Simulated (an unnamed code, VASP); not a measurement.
# The cost of calculations on CdTe

The system is a slab of composition CdTe. A run at the HSE06 level (2 atoms, 6×6×1 k mesh) took 31 s in the unnamed code, on one NVIDIA H100 GPU and 2 threads of an AMD EPYC 7R13 (Zen 3).

Cell: 2 atoms, edges of 4.694, 4.694 and 24.600 Å, angles of 90°, 90° and 120°. Single points with forces, stress and bands on a path, run with the unnamed code. Settings: a 6×6×1 k mesh; no spin polarisation.

| Method | Basis | Gap (eV) | Largest force (eV/Å) | Wall time | Hardware | Notes |
| --- | --- | --- | --- | --- | --- | --- |
| PBE | PAW, 420 eV | 1.20 | 0.086 | 8.1 s | 2 threads, AMD EPYC 7R13 (Zen 3) |  |
| r²SCAN | PAW, 500 eV | 1.66 | 0.003 | 11 s | 2 threads, AMD EPYC 7R13 (Zen 3) |  |
| HSE06 | PAW, 420 eV | 2.05 | 0.019 | 31 s | 1 × NVIDIA H100 + 2 threads, AMD EPYC 7R13 (Zen 3) | also fields on a grid |
| PBE0 | PAW, 420 eV | 2.68 | 0.023 | 89 s | 1 × NVIDIA H100 + 2 threads, AMD EPYC 7R13 (Zen 3) | also fields on a grid |

No ratio to PBE is drawn for r²SCAN, HSE06 or PBE0, since the runs differ in hardware or settings. From PBE to HSE06 the gap goes from 1.20 to 2.05 eV.

The cell is the same as above. Single points with forces and stress, computed with VASP 6.6.1. Settings: a 6×6×1 k mesh; no spin polarisation.

| Method | Basis | Gap (eV) | Largest force (eV/Å) | Notes |
| --- | --- | --- | --- | --- |
| PBE | PAW (Cd, Te), 400 eV | 1.19 | 0.090 | also fields on a grid |
| r²SCAN | PAW (Cd, Te), 440 eV | 1.65 | 0.002 |  |
| PBE0 | PAW (Cd, Te), 400 eV | 2.63 | 0.015 |  |

From PBE to PBE0 the gap goes from 1.19 to 2.63 eV.

The starting cell is the same as above. Relaxation of the atoms and part of the cell, run with the unnamed code. Settings: plane waves to 420 eV with PAW; a 6×6×1 k mesh; no spin polarisation. HSE06 took 2.4 min on one NVIDIA H100 GPU and 2 threads of an AMD EPYC 7R13 (Zen 3). Result: gap 2.02 eV.

Another structure of this composition, at the start: 2 atoms, edges of 4.717, 4.717 and 24.600 Å, angles of 90°, 90° and 120°. Relaxations of the atoms and part of the cell, run with the unnamed code. Settings: a 6×6×1 k mesh; no spin polarisation. Each one ran with one NVIDIA H100 GPU and 2 threads of an AMD EPYC 7R13 (Zen 3).

| Method | Basis | Gap (eV) | Wall time |
| --- | --- | --- | --- |
| LDA | PAW, 420 eV | 1.22 | 37 s |
| r²SCAN | PAW, 500 eV | 1.66 | 16 s |

No cost ratio is given, since the runs differ in settings.

Each step of the PBE0 (VASP) run was launched with `mpirun -np 1 vasp_std > vasp.out`.

Each time is the wall time of a single run on a host shared with other jobs, which makes it rough. Other jobs may have used the GPU too. The unnamed code was a development build of December 2026, and later builds may differ in speed. Gaps lie between the cell's highest filled and lowest empty level on the k mesh. Results belong to these settings; their convergence is not shown here.
